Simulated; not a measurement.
# In16HO24 at 4 levels of theory: results, times and hardware

The system is a supercell of composition In16HO24 with a charge of −1 per cell. A run at the HSE06 level (41 atoms, 1×1×1 shifted k mesh) took 66 s, on one NVIDIA H100 GPU and 2 threads of an AMD EPYC 7R13 (Zen 3).

Cell: 41 atoms, edges of 8.910 Å, angles of 109.5°, 13.28 Å³ per atom. Single points with forces, run with an electronic-structure code. Settings: no spin polarisation. Each one ran with one NVIDIA H100 GPU and 2 threads of an AMD EPYC 7R13 (Zen 3).
- LDA (plane waves to 420 eV with PAW (an earlier set); 1×1×1 shifted mesh): 22 s; gap 2.33 eV, largest force 0.181 eV/Å
- PBE (plane waves to 420 eV with PAW (an earlier set); 2×2×2 shifted mesh): 34 s; gap 1.57 eV, largest force 0.185 eV/Å
- r²SCAN (plane waves to 500 eV with PAW (an earlier set); 1×1×1 shifted mesh): 32 s; gap 2.97 eV, largest force 0.095 eV/Å
- HSE06 (plane waves to 420 eV with PAW (an earlier set); 1×1×1 shifted mesh): 66 s; gap 3.79 eV, largest force 0.159 eV/Å

No ratio to PBE is drawn for r²SCAN or HSE06, since the runs differ in settings. The gap is 1.46 eV wider with HSE06 than with LDA.

Times are wall-clock times, each measured once on a host shared with other jobs, which makes it rough. Other jobs may have used the GPU too. The program was a development build of December 2026, and later builds may differ in speed. Gaps lie between the cell's highest filled and lowest empty level on the k mesh. The 1×1×1 mesh is coarse, and a denser one would cost more. Results belong to these settings; their convergence is not shown here.
